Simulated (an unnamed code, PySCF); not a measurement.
# What BLYP and CCSD(T) cost for C2H5F3Si

C2H5F3Si (SMILES CC[Si](F)(F)F) has 11 atoms, and is taken here as neutral and with spin multiplicity 1. A run at the CCSD(T)/def2-TZVPP level (267 basis functions) took 2.6 min in the unnamed code, on 4 threads of an Intel Xeon Platinum 8488C (Sapphire Rapids).

Neighbour distances: Si–F 1.58 Å, Si–C 1.83 Å, C–C 1.53 Å, C–H 1.09 to 1.10 Å. Single points, run with the unnamed code. Hardware for each run: 4 threads of an Intel Xeon Platinum 8488C (Sapphire Rapids).

| Method | Basis | Energy (hartree) | Correlation energy (hartree) | HOMO–LUMO gap (eV) | Dipole (D) | Wall time | Notes |
| --- | --- | --- | --- | --- | --- | --- | --- |
| BLYP-D4 | def2-TZVPP (267 functions) | −668.59474 | – | 7.92 | – | 1.4 s |  |
| revPBE-D4 | def2-TZVPP (267 functions) | −668.47303 | – | 8.05 | – | 1.4 s |  |
| B97M-V | def2-TZVPP (267 functions) | −668.47342 | – | 8.60 | – | 5.5 s |  |
| r²SCAN-D4 | def2-TZVPP (267 functions) | −668.45883 | – | 9.01 | 2.47 | 3.0 s | also forces |
| HSE06-D4 | def2-TZVPP (267 functions) | −668.12722 | – | 9.51 | – | 2.4 s |  |
| PBE0-D4 | def2-TZVPP (267 functions) | −668.15112 | – | 10.29 | – | 2.1 s |  |
| r²SCANh-D4 | def2-TZVPP (267 functions) | −668.43924 | – | 9.80 | – | 3.3 s |  |
| PBE-QIDH | def2-TZVPP (267 functions) | −668.02362 | – | – | – | 4.3 s | 10 frozen orbitals |
| MP2 | def2-QZVPP (505 functions) | −667.65772 | −1.31553 | – | – | 17 s | 10 frozen orbitals |
| RPA@PBE | def2-TZVPP (267 functions) | −668.12433 | −1.88121 | – | – | 3.9 s | 10 frozen orbitals |
| CCSD(T) | def2-TZVPP (267 functions) | −667.59148 | −1.27726 | – | – | 2.6 min | 10 frozen orbitals |

On like hardware and at like settings, PBE-QIDH/def2-TZVPP took about 2.9 times as long as BLYP-D4/def2-TZVPP, RPA@PBE/def2-TZVPP about 2.7 times and CCSD(T)/def2-TZVPP about 110 times. No ratio to BLYP-D4/def2-TZVPP is drawn for r²SCAN-D4/def2-TZVPP or MP2/def2-QZVPP, since the runs differ in settings.

Another geometry was used too. Neighbour distances: Si–F 1.60 to 1.61 Å, Si–C 1.84 Å, C–C 1.53 Å, C–H 1.10 Å. NMR calculations, run with PySCF 2.14.0 (with in-house routines). Settings: pcSseg-1 (134 functions); density fitting. Hardware for each run: 1 thread of an Intel Xeon at 2.5 GHz.

| Method | Mean C shielding (ppm) | Mean H shielding (ppm) | HOMO–LUMO gap (eV) | Notes |
| --- | --- | --- | --- | --- |
| KT2 | 176.9 | 30.20 | 8.05 |  |
| PBE0 | 179.6 | 30.31 | 10.49 | also field gradients and fields on a grid |

The CCSD(T)/def2-TZVPP run was launched with `dft run in.yaml --threads 4 --pin off --events-out ev --progress --plain --max-ram 10444MiB`.

Times are wall-clock times, each measured once on a host shared with other jobs, which makes it rough. The unnamed code was a development build of December 2026, and later builds may differ in speed. Unless noted, its times include a search for a lower state from other starts. Results belong to these settings; their convergence is not shown here.
